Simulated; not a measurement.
# What r²SCAN and CCSD(T) cost for C5H5NS

C5H5NS (SMILES N#CC=CC=CS) has 12 atoms, and is taken here as neutral and with spin multiplicity 1. A run at the CCSD(T)/def2-SVP level (127 basis functions) took 49 s, on 2 threads of an Intel Xeon at 2.5 GHz (Skylake/Cascade Lake).

Neighbour distances include: C–S 1.75 Å, C–N 1.16 Å, C–C 1.35 to 1.44 Å, S–H 1.35 Å. Single points, computed with an electronic-structure code. Hardware for each run: 2 threads of an Intel Xeon at 2.5 GHz (Skylake/Cascade Lake).
- MP2 (def2-TZVPP, 298 functions; 11 frozen orbitals): 41 s; energy −645.43246 hartree, correlation energy −1.14583 hartree
- CCSD(T) (def2-SVP, 127 functions; 11 frozen orbitals): 49 s; energy −644.89389 hartree, correlation energy −1.02476 hartree

No ratio is drawn from the two times, since the runs differ in settings.

Another geometry was used too. Neighbour distances include: C–S 1.75 Å, C–N 1.15 Å, C–C 1.34 to 1.43 Å, S–H 1.33 Å. Single point, computed with an electronic-structure code. Settings: def2-SVP (127 functions); no search from other starts. r²SCAN-D4 took 4.8 s on 2 threads of an Intel Xeon at 2.5 GHz (Skylake/Cascade Lake). Result: energy −645.94714 hartree, HOMO–LUMO gap 3.07 eV.

The CCSD(T)/def2-SVP run was launched with `dft run input.yaml --threads 2 --pin off --max-ram 5220MiB --events-out events.jsonl --progress --plain --runs-dir runs`.

Each time is the wall time of a single run on a shared host, where other jobs can slow it. The times of the program are those of a development build of December 2026. Unless noted, its times include a search for a lower state from other starts. Results belong to these settings; their convergence is not shown here.
